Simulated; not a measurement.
# The cost of calculations on Au2H2

Au2H2 has 4 atoms, and is taken here as neutral and with spin multiplicity 1. A run at the RPA@HF/def2-mTZVPP level (82 basis functions) needed 0.70 s, on 4 threads of an Arm Neoverse V2.

Neighbour distances: Au–Au 2.65 Å, Au–H 1.55 Å. Single points, computed with an electronic-structure code. Settings: core potential. Each one ran with 4 threads of an Arm Neoverse V2.
- PBE-D4 (def2-TZVP, 92 functions; no search from other starts; started from an earlier run): 0.60 s; energy −272.73526 hartree, HOMO–LUMO gap 1.96 eV
- r²SCAN-D4 (def2-TZVP, 92 functions; no search from other starts; started from an earlier run): 1.4 s; energy −272.76845 hartree, HOMO–LUMO gap 2.35 eV
- PBE0-D4 (def2-TZVP, 92 functions): 0.70 s; energy −272.63445 hartree, HOMO–LUMO gap 3.71 eV
- RPA@HF (def2-mTZVPP, 82 functions; no frozen orbitals; no search from other starts): 0.70 s; energy −271.13561 hartree, correlation energy −0.44968 hartree

No ratio to PBE-D4/def2-TZVP is drawn for r²SCAN-D4/def2-TZVP, PBE0-D4/def2-TZVP or RPA@HF/def2-mTZVPP, because of different settings or a start from an earlier run.

The RPA@HF/def2-mTZVPP run was launched with `dft run in.yaml --threads 4 --pin off --events-out ev --progress --plain --max-ram 3916MiB`.

Each time is the wall time of a single run on a host shared with other jobs, which makes it rough. The program was a development build of December 2026, and later builds may differ in speed. Unless noted, its times include a search for a lower state from other starts. The results hold for the settings shown, and need not be converged.
